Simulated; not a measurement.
# What PBE and r²SCAN cost for SrLu2O4

The system is a crystal of composition SrLu2O4. A run at the r²SCAN level (14 atoms, 7×7×2 k mesh) took 2.3 min, on 1 thread of an Arm Neoverse V1. Every run below took under five minutes.

Cell: 14 atoms, space group Cmcm, edges of 5.718, 5.718 and 11.025 Å, angles of 90°, 90° and 146.3°, 14.28 Å³ per atom. Single points with forces, stress, populations and field gradients, computed with an electronic-structure code. Settings: a 7×7×2 k mesh; no spin polarisation. Each one ran with 1 thread of an Arm Neoverse V1.

| Method | Basis | Gap (eV) | Pressure (GPa) | Largest force (eV/Å) | Wall time | Notes |
| --- | --- | --- | --- | --- | --- | --- |
| LDA | PAW, 420 eV | 2.86 | −8.3 | 0.179 | 75 s |  |
| PBE | PAW, 420 eV | 3.03 | 1.8 | 0.255 | 72 s |  |
| r²SCAN | PAW, 500 eV | 3.51 | −1.7 | 0.150 | 2.3 min | also fields on a grid |

No ratio to PBE is drawn for r²SCAN, since the runs differ in settings.

The r²SCAN run was launched with `dft run input.yaml --threads 1 --pin off --max-ram 2560MiB --backend cpu --events-out ev --progress --plain --runs-dir out`.

Each time is the wall time of a single run on a shared host, where other jobs can slow it. The program was a development build of December 2026, and later builds may differ in speed. Gaps are read on the k mesh, which can miss the band edges. Results belong to these settings; their convergence is not shown here.
